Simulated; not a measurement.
# What PBE and r²SCAN cost for BaZn2N2

The system is a crystal of composition BaZn2N2. A run at the r²SCAN level (5 atoms, 12×12×4 k mesh) needed 12 s, on 2 threads of an Arm Neoverse V1. Every run below took under a minute.

Cell: 5 atoms, space group P-3m1, edges of 3.594, 3.594 and 6.555 Å, angles of 90°, 90° and 120°, 14.67 Å³ per atom. Single points with forces, stress and bands on a path, computed with an electronic-structure code. Settings: a 12×12×4 k mesh; no spin polarisation. Hardware for each run: 2 threads of an Arm Neoverse V1.

| Method | Basis | Gap (eV) | Pressure (GPa) | Largest force (eV/Å) | Wall time |
| --- | --- | --- | --- | --- | --- |
| PBE | PAW, 420 eV | 0.76 | 2.9 | 0.223 | 5.3 s |
| r²SCAN | PAW, 500 eV | 1.17 | 0.0 | 0.001 | 12 s |

No cost ratio is given, since the runs differ in settings.

The r²SCAN run was launched with `dft run input.yaml --threads 2 --pin off --max-ram 3686MiB --backend cpu --events-out ev --progress --plain --runs-dir out`.

Each time is the wall time of a single run on a host shared with other jobs, which makes it rough. The times of the program are those of a development build of December 2026. Gaps are read on the k mesh, which can miss the band edges. Results belong to these settings; their convergence is not shown here.
